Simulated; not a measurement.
# How long does HSE06 take for Hf32AlO64?

The system is a supercell of composition Hf32AlO64 with a charge of +3 per cell. A run at the HSE06 level (97 atoms, 1×1×1 k mesh) took 18 s, on one NVIDIA H100 GPU and 4 threads of an AMD EPYC 7R13 (Zen 3), building on an earlier run.

Cell: 97 atoms, edges of 10.323, 10.425 and 10.705 Å, angles of 90°, 99.7° and 90°, 11.71 Å³ per atom. Single points with forces, computed with an electronic-structure code. Settings: no spin polarisation. Each one ran with one NVIDIA H100 GPU and 4 threads of an AMD EPYC 7R13 (Zen 3).
- PBE (plane waves to 420 eV with PAW (an earlier set); 2×2×2 shifted mesh; started from an earlier run; also populations and analysis of states): 14 s; gap 4.21 eV, largest force 0.032 eV/Å
- r²SCAN (plane waves to 500 eV with PAW (an earlier set); 1×1×1 mesh): 2.8 s; gap 4.55 eV, largest force 0.270 eV/Å
- HSE06 (plane waves to 420 eV with PAW (an earlier set); 1×1×1 mesh; started from an earlier run; also populations and analysis of states): 18 s; gap 5.64 eV, largest force 0.369 eV/Å

No ratio to PBE is drawn for r²SCAN or HSE06, since the runs differ in settings.

Times are wall-clock times, each measured once on a host shared with other jobs, which makes it rough. Other jobs may have used the GPU too. The program was a development build of December 2026, and later builds may differ in speed. Gaps lie between the cell's highest filled and lowest empty level on the k mesh. The results hold for the settings shown, and need not be converged.
